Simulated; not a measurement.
# Timings for C6H5N: r²SCAN, CCSD(T) and more

C6H5N (SMILES N#CC1C=CC=C1) has 12 atoms, and is taken here as neutral and with spin multiplicity 1. A run at the CCSD(T)/def2-SVP level (123 basis functions) took 36 s, on 2 threads of an Intel Xeon at 2.5 GHz (Skylake/Cascade Lake).

Neighbour distances: C–N 1.16 Å, C–C 1.35 to 1.51 Å, C–H 1.09 to 1.11 Å. Single points, computed with an electronic-structure code. Hardware for each run: 2 threads of an Intel Xeon at 2.5 GHz (Skylake/Cascade Lake).
- MP2 (def2-TZVPP, 287 functions; 7 frozen orbitals): 24 s; energy −285.74609 hartree, correlation energy −1.12639 hartree
- CCSD(T) (def2-SVP, 123 functions; 7 frozen orbitals): 36 s; energy −285.31691 hartree, correlation energy −1.01494 hartree

No ratio is drawn from the two times, since the runs differ in settings.

Another geometry was used too. Neighbour distances: C–N 1.14 Å, C–C 1.34 to 1.51 Å, C–H 1.07 to 1.10 Å. Single point, run with an electronic-structure code. Settings: def2-SVP (123 functions); no search from other starts. r²SCAN-D4 took 1.3 s on 2 threads of an Intel Xeon Platinum 8488C (Sapphire Rapids). Result: energy −285.95128 hartree.

The CCSD(T)/def2-SVP run was launched with `dft run input.yaml --threads 2 --pin off --max-ram 5220MiB --events-out events.jsonl --progress --plain --runs-dir runs`.

Times are wall-clock times, each measured once on a shared host, where other jobs can slow it. The times of the program are those of a development build of December 2026. Unless noted, its times include a search for a lower state from other starts. Results belong to these settings; their convergence is not shown here.
